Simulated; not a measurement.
# The cost of calculations on RbO4Cl

The system is a crystal of composition RbO4Cl. A run at the r²SCAN level (12 atoms, 4×4×4 k mesh) took 22 s, on 1 thread of an Intel Xeon 6975P-C (Granite Rapids). Every run below took under five minutes.

Cell: 12 atoms, space group Cmcm, edges of 5.526, 5.526 and 8.318 Å, angles of 90°, 90° and 84.8°, 21.08 Å³ per atom. Single points with forces and stress, run with an electronic-structure code. Settings: a 4×4×4 k mesh; no spin polarisation. Each one ran with 1 thread of an Intel Xeon 6975P-C (Granite Rapids).

| Method | Basis | Gap (eV) | Pressure (GPa) | Largest force (eV/Å) | Wall time | Notes |
| --- | --- | --- | --- | --- | --- | --- |
| PBE | PAW, 420 eV | 5.40 | 0.0 | 0.005 | 67 s | also bands on a path, DOS and populations |
| r²SCAN | PAW, 500 eV | 6.13 | −2.6 | 0.794 | 22 s |  |

No cost ratio is given, since the runs differ in settings.

The r²SCAN run was launched with `dft run input.yaml --threads 1 --pin off --max-ram 2560MiB --backend cpu --events-out ev --progress --plain --runs-dir out`.

Each time is the wall time of a single run on a shared host, where other jobs can slow it. The program was a development build of December 2026, and later builds may differ in speed. Gaps are read on the k mesh, which can miss the band edges. The results hold for the settings shown, and need not be converged.
